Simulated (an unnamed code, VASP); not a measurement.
The cost of calculations on Mo9Co

The system is a slab of composition Mo9Co. A relaxation of the atoms at the r²SCAN level (10 atoms, 12×8×1 k mesh) needed 6.0 min in the unnamed code, on 4 threads of an Intel Xeon 6975P-C (Granite Rapids).

Starting cell: 10 atoms, edges of 3.151, 4.456 and 20.912 Å, angles of 90°. Relaxation of the atoms, run with the unnamed code. Further output: populations. Settings: plane waves to 500 eV with PAW (an earlier set); a 12×8×1 k mesh; spin-polarised. r²SCAN took 6.0 min on 4 threads of an Intel Xeon 6975P-C (Granite Rapids). Result: no gap, net moment 2.81 μB.

Another structure of this composition: 10 atoms, edges of 3.160, 4.470 and 20.939 Å, angles of 90°. Single point with forces, stress and populations, computed with VASP 6.6.1. Settings: plane waves to 520 eV with PAW (Co, Mo_sv); a 12×8×1 k mesh; spin-polarised; PBE, with 1 MPI rank on an AMD EPYC (Zen 5). Result: no gap, largest force 0.029 eV/Å, net moment 1.89 μB.

The r²SCAN run was launched with:
    dft run input.yaml --threads 4 --pin off --max-ram 12288MiB --backend cpu --events-out ev --progress --plain --runs-dir out

Each time is the wall time of a single run on a shared host, where other jobs can slow it. The times of the unnamed code are those of a development build of December 2026. With spin, its times can include a search for a lower state. Some runs may not have reached the lowest state. Results belong to these settings; their convergence is not shown here.
